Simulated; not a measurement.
# The cost of calculations on BSiH6O

BSiH6O has 9 atoms, and is taken here with a charge of +1 and with spin multiplicity 1. A run at the CCSD(T)/def2-TZVPP level (188 basis functions) finished in 32 s, on 2 threads of an Arm Neoverse V2. Every run below took under a minute.

Neighbour distances include: Si–O 1.57 Å, B–Si 2.00 Å, Si–H 1.46 to 1.62 Å, O–H 0.96 Å. Single points, run with an electronic-structure code. Settings: def2-TZVPP (188 functions). Hardware for each run: 2 threads of an Arm Neoverse V2.

| Method | Energy (hartree) | Correlation energy (hartree) | HOMO–LUMO gap (eV) | Wall time | Notes |
| --- | --- | --- | --- | --- | --- |
| PBE-D4 | −392.66459 | – | – | 1.8 s |  |
| r²SCAN-D4 | −392.86293 | – | – | 3.8 s |  |
| B3LYP-D4 | −392.98132 | – | – | 2.7 s |  |
| PBE0-D4 | −392.70350 | – | 8.72 | 2.4 s |  |
| ωB97M-V | −392.86883 | – | – | 8.0 s |  |
| CCSD(T) | −392.29517 | −0.53459 | – | 32 s | 7 frozen orbitals |

On like hardware and at like settings, r²SCAN-D4 took about 2.1 times as long as PBE-D4, ωB97M-V about 4.4 times and CCSD(T) about 18 times.

The CCSD(T) run was launched with `dft run in.yaml --threads 2 --pin off --events-out ev --progress --plain --max-ram 4352MiB`.

Each time is the wall time of a single run on a shared host, where other jobs can slow it. The times of the program are those of a development build of December 2026. Unless noted, its times include a search for a lower state from other starts. Results belong to these settings; their convergence is not shown here.
